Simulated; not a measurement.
# AlBSi2H6: results and run times by method

AlBSi2H6 has 10 atoms, and is taken here as neutral and with spin multiplicity 1. A run at the CCSD(T)/def2-TZVPP level (241 basis functions) took 5.3 min, on 2 threads of an Arm Neoverse V2. Every run below took under ten minutes.

Neighbour distances include: Al–Si 2.44 to 2.45 Å, B–Si 1.85 Å, Al–B 2.01 Å, Si–H 1.49 to 1.56 Å. Single points, run with an electronic-structure code. Hardware for each run: 2 threads of an Arm Neoverse V2.

| Method | Basis | Energy (hartree) | Correlation energy (hartree) | HOMO–LUMO gap (eV) | Dipole (D) | Wall time | Notes |
| --- | --- | --- | --- | --- | --- | --- | --- |
| BLYP-D4 | def2-TZVPP (241 functions) | −849.81921 | – | 3.05 | – | 2.8 s |  |
| revPBE-D4 | def2-TZVPP (241 functions) | −849.67697 | – | 3.12 | – | 2.6 s |  |
| B97M-V | def2-TZVPP (241 functions) | −849.64247 | – | 3.35 | – | 12 s |  |
| r²SCAN-D4 | def2-TZVPP (241 functions) | −849.73298 | – | 3.41 | 1.56 | 6.5 s | also forces |
| HSE06-D4 | def2-TZVPP (241 functions) | −849.41786 | – | 3.84 | – | 4.4 s |  |
| PBE0-D4 | def2-TZVPP (241 functions) | −849.43972 | – | 4.59 | – | 4.1 s |  |
| r²SCANh-D4 | def2-TZVPP (241 functions) | −849.72649 | – | 3.96 | – | 6.5 s |  |
| PBE-QIDH | def2-TZVPP (241 functions) | −849.16129 | – | – | – | 7.0 s | 16 frozen orbitals |
| MP2 | def2-QZVPP (447 functions) | −848.39190 | −0.46672 | – | – | 23 s | 16 frozen orbitals |
| RPA@PBE | def2-TZVPP (241 functions) | −848.69513 | −0.85092 | – | – | 7.0 s | 16 frozen orbitals |
| CCSD(T) | def2-TZVPP (241 functions) | −848.41956 | −0.51950 | – | – | 5.3 min | 16 frozen orbitals |

With matching settings and hardware, PBE-QIDH/def2-TZVPP took about 2.5 times as long as BLYP-D4/def2-TZVPP, RPA@PBE/def2-TZVPP about 2.5 times and CCSD(T)/def2-TZVPP about 110 times. No ratio to BLYP-D4/def2-TZVPP is drawn for r²SCAN-D4/def2-TZVPP or MP2/def2-QZVPP, since the runs differ in settings.

The CCSD(T)/def2-TZVPP run was launched with `dft run in.yaml --threads 2 --pin off --events-out ev --progress --plain --max-ram 4352MiB`.

Times are wall-clock times, each measured once on a shared host, where other jobs can slow it. The times of the program are those of a development build of December 2026. Unless noted, its times include a search for a lower state from other starts. The results hold for the settings shown, and need not be converged.
